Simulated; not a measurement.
# What PBE and PBE0 cost for C8H21GeN

C8H21GeN has 31 atoms, and is taken here with a charge of +1 and with spin multiplicity 2. A run at the PBE0-D4/def2-TZVP level (453 basis functions) finished in 52 s, on 4 threads of an Arm Neoverse V2. Every run below took under a minute.

Neighbour distances include: Ge–N 1.87 Å, Ge–C 1.98 to 1.99 Å, C–N 1.45 Å, C–C 1.53 to 1.54 Å. Single points, run with an electronic-structure code. Settings: def2-TZVP (453 functions); unrestricted; no search from other starts. Hardware for each run: 4 threads of an Arm Neoverse V2.

| Method | Energy (hartree) | Wall time | Notes |
| --- | --- | --- | --- |
| BLYP-D4 | −2449.01724 | 27 s | started from an earlier run |
| PBE-D4 | −2448.31431 | 27 s | started from an earlier run |
| PBE0-D4 | −2448.42377 | 52 s |  |

No ratio to PBE-D4 is drawn for PBE0-D4, since the runs differ in settings.

The PBE0-D4 run was launched with `dft run in.yaml --threads 4 --pin off --events-out ev --progress --plain --max-ram 6963MiB`.

Each time is the wall time of a single run on a shared host, where other jobs can slow it. The times of the program are those of a development build of December 2026. The results hold for the settings shown, and need not be converged.
